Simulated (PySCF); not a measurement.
# What OPBE and ωB97X cost for C4H5F3O2

C4H5F3O2 (SMILES CC(=[O+])OCC(F)(F)F) has 14 atoms, and is taken here with a charge of +1 and with spin multiplicity 2. A run at the ωB97X-D3(BJ)/ma-def2-TZVP level (345 basis functions) took 82 s in PySCF, on 1 thread of an Intel Xeon Platinum 8488C (Sapphire Rapids).

Neighbour distances: C–F 1.31 to 1.34 Å, C–O 1.25 to 1.45 Å, C–C 1.49 to 1.53 Å, C–H 1.10 Å. Single points, computed with PySCF 2.14.0 (with in-house routines). Settings: unrestricted; density fitting. Each run used 1 thread of an Intel Xeon Platinum 8488C (Sapphire Rapids).

| Method | Basis | Energy (hartree) | Wall time | Notes |
| --- | --- | --- | --- | --- |
| OPBE | pcseg-1 (151 functions) | −604.70500 | 16 s | continuum solvent, tetrahydrofuran |
| TPSSh-D3(BJ) | def2-SVP (151 functions) | −604.61732 | 22 s |  |
| ωB97X-D3(BJ) | ma-def2-TZVP (345 functions) | −605.52090 | 82 s | continuum solvent, acetonitrile |

No ratio to OPBE/pcseg-1 is drawn for TPSSh-D3(BJ)/def2-SVP or ωB97X-D3(BJ)/ma-def2-TZVP, since the runs differ in settings.

Each time is the wall time of a single run on a host shared with other jobs, which makes it rough. Results belong to these settings; their convergence is not shown here.
